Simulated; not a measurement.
SiH2OI: results and run times by method

SiH2OI has 5 atoms, and is taken here with a charge of −1 and with spin multiplicity 1. A run at the CCSD(T)/def2-TZVPPD level (181 basis functions) finished in 85 s, on 2 threads of an Arm Neoverse V1. Every run below took under five minutes.

Neighbour distances: Si–I 3.07 Å, Si–O 1.55 Å, I–H 1.75 Å, Si–H 1.58 Å. Single points, computed with an electronic-structure code. Settings: def2-TZVPPD (181 functions); core potential. Each run used 2 threads of an Arm Neoverse V1.

Method     Energy (hartree)  Correlation energy (hartree)  HOMO–LUMO gap (eV)  Wall time  Notes
PBE-D4     −663.48101        –                             –                   2.2 s
r²SCAN-D4  −663.76056        –                             –                   4.1 s
B3LYP-D4   −663.83802        –                             –                   3.6 s
PBE0-D4    −663.51721        –                             3.71                3.3 s
ωB97M-V    −663.63867        –                             –                   11 s
CCSD(T)    −662.56076        −0.90696                      –                   85 s       10 frozen orbitals

At the same numerical settings on the same kind of machine, r²SCAN-D4 took about 1.8 times as long as PBE-D4, ωB97M-V about 4.7 times and CCSD(T) about 38 times.

The CCSD(T) run was launched with:
    dft run in.yaml --threads 2 --pin off --events-out ev --progress --plain --max-ram 4352MiB

Times are wall-clock times, each measured once on a shared host, where other jobs can slow it. The times of the program are those of a development build of December 2026. Unless noted, its times include a search for a lower state from other starts. The results hold for the settings shown, and need not be converged.
